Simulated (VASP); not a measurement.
# How long does r²SCAN take for LaNiAsO?

The system is a crystal of composition LaNiAsO. A run at the r²SCAN+U level (8 atoms, 5×5×2 shifted k mesh) took 9.9 min in VASP, with 4 MPI ranks on an Intel Xeon 6975P-C (Granite Rapids).

Cell: 8 atoms, space group P4/nmm, edges of 4.175, 4.175 and 8.043 Å, angles of 90°, 17.52 Å³ per atom. Single point with forces, stress and populations, run with VASP 6.6.1. Settings: plane waves to 520 eV with PAW (As, La, Ni, O); a 7×7×4 k mesh; spin-polarised. PBE took 5.6 min with 1 MPI rank on an Intel Xeon 6975P-C (Granite Rapids). Result: no gap, pressure 1.1 GPa, largest force 0.565 eV/Å.

The forces show that the atoms are well away from equilibrium.

Another cell: 8 atoms, space group P4/nmm, edges of 4.068, 4.068 and 8.813 Å, angles of 90°, 18.23 Å³ per atom. Single point with forces, stress, populations and fields on a grid, computed with VASP 6.6.1. Settings: plane waves to 660 eV with PAW (As, La, Ni, O); a 5×5×2 shifted k mesh; spin-polarised; symmetry off. r²SCAN+U (U = 6.45 eV on Ni) took 9.9 min with 4 MPI ranks on an Intel Xeon 6975P-C (Granite Rapids). Result: no gap, pressure −7.0 GPa, largest force 2.044 eV/Å.

The forces show that the atoms are well away from equilibrium. The time of r²SCAN+U includes a first step with PBE, which took 3.0 min.

Each step of the r²SCAN+U run was launched with `mpirun -np 4 vasp_std > vasp.out`.

Each time is the wall time of a single run on a shared host, where other jobs can slow it. Some runs may not have reached the lowest state. Results belong to these settings; their convergence is not shown here.
